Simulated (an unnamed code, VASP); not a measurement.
How long does HSE06 take for BC63?

The system is a supercell of composition BC63. A run at the HSE06 level (64 atoms, 1×1×1 shifted k mesh) finished in 18 min in VASP, with 1 MPI rank on an Intel Xeon.

Starting cell: 64 atoms, edges of 7.120 Å, angles of 90°, 5.64 Å³ per atom. Relaxation of the atoms and part of the cell, computed with the unnamed code. Settings: plane waves to 500 eV with PAW; a 4×4×4 k mesh; no spin polarisation; r²SCAN. Result: relaxed volume 5.67 Å³/atom, no gap.

Another structure of this composition: 64 atoms, edges of 7.108 Å, angles of 90°, 5.61 Å³ per atom. Single point with forces, stress and populations, run with VASP 6.6.1. Settings: plane waves to 520 eV with PAW (B, C); a 1×1×1 shifted k mesh; spin-polarised; symmetry off. HSE06 (PRECFOCK = Fast) took 18 min with 1 MPI rank on an Intel Xeon. Result: gap 0.87 eV, pressure −0.7 GPa, largest force 0.066 eV/Å, net moment 1.00 μB.

The time of HSE06 includes a first step with PBE, which took 3.8 min.

Each step of the HSE06 run was launched with:
    mpirun -np 1 vasp_std > vasp.out

Each time is the wall time of a single run on a host shared with other jobs, which makes it rough. The unnamed code was a development build of December 2026. Gaps lie between the cell's highest filled and lowest empty level on the k mesh. The 1×1×1 mesh is coarse, and a denser one would cost more. The results hold for the settings shown, and need not be converged.
